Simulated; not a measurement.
# BeBNH2IF at 2 levels of theory: results, times and hardware

BeBNH2IF (SMILES [F][BeH-][NH+]=BI) has 7 atoms, and is taken here as neutral and with spin multiplicity 1. A run at the r²SCAN-D4/def2-SVP level (87 basis functions) took 9.1 s, on 1 thread of an AMD EPYC (Zen 3). Every run below took under ten seconds.

Neighbour distances include: B–I 2.02 Å, Be–F 1.41 Å, B–N 1.26 Å, Be–N 1.91 Å. Single points, run with an electronic-structure code. Each run used 1 thread of an AMD EPYC (Zen 3).

| Method | Basis | Energy (hartree) | Wall time | Notes |
| --- | --- | --- | --- | --- |
| r²SCAN-D4 | def2-SVP (87 functions) | −493.05821 | 9.1 s | no search from other starts; core potential |
| HF | STO-3G (49 functions) | −7042.55092 | 4.8 s |  |

No cost ratio is given, since the runs differ in settings. A busy host probably lengthened the runs of r²SCAN-D4/def2-SVP and HF/STO-3G.

The r²SCAN-D4/def2-SVP run was launched with `dft run input.yaml --threads 1 --pin off --max-ram 2610MiB --events-out events.jsonl --progress --plain --runs-dir runs`.

Each time is the wall time of a single run on a shared host, where other jobs can slow it. The program was a development build of December 2026, and later builds may differ in speed. Unless noted, its times include a search for a lower state from other starts. Results belong to these settings; their convergence is not shown here.
